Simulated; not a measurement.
# CH6FSi: results and run times by method

CH6FSi has 9 atoms, and is taken here as neutral and with spin multiplicity 2. A run at the CCSD(T)/def2-TZVPP level (188 basis functions) needed 93 s, on 4 threads of an Arm Neoverse V2.

Neighbour distances: C–F 1.38 Å, Si–H 1.48 to 1.49 Å, C–H 1.09 Å. No bond of normal length joins CH3F and SiH3, which come within 3.12 Å. Single points, run with an electronic-structure code. Settings: unrestricted. Each run used 4 threads of an Arm Neoverse V2.

| Method | Basis | Energy (hartree) | Correlation energy (hartree) | Wall time | Notes |
| --- | --- | --- | --- | --- | --- |
| LDA | def2-TZVPP (188 functions) | −428.80859 | – | 0.85 s |  |
| PBE-D4 | def2-TZVPP (188 functions) | −430.72982 | – | 1.7 s |  |
| B97M-V | def2-TZVPP (188 functions) | −430.92459 | – | 6.5 s |  |
| r²SCAN-D4 | def2-TZVPP (188 functions) | −430.94273 | – | 3.2 s |  |
| HF | STO-3G (25 functions) | −424.43909 | – | 0.10 s |  |
| B3LYP-D4 | def2-TZVPP (188 functions) | −431.07774 | – | 2.1 s |  |
| PBE0-D4 | def2-TZVPP (188 functions) | −430.76859 | – | 2.2 s |  |
| ωB97M-V | def2-TZVPP (188 functions) | −430.94701 | – | 6.5 s |  |
| PBE-QIDH | def2-TZVPP (188 functions) | −430.66206 | – | 2.8 s | 7 frozen orbitals |
| MP2 | def2-QZVPP (364 functions) | −430.35011 | −0.59535 | 11 s | 7 frozen orbitals |
| RPA@PBE | def2-TZVPP (188 functions) | −430.65946 | −0.96003 | 3.0 s | 7 frozen orbitals |
| CCSD(T) | def2-TZVPP (188 functions) | −430.34982 | −0.61066 | 93 s | 7 frozen orbitals |

No ratio to PBE-D4/def2-TZVPP is drawn for the higher levels, because of different settings or searches for a lower state.

The CCSD(T)/def2-TZVPP run was launched with `dft run in.yaml --threads 4 --pin off --events-out ev --progress --plain --max-ram 9574MiB`.

Each time is the wall time of a single run on a host shared with other jobs, which makes it rough. The times of the program are those of a development build of December 2026. Unless noted, its times include a search for a lower state from other starts. The results hold for the settings shown, and need not be converged.
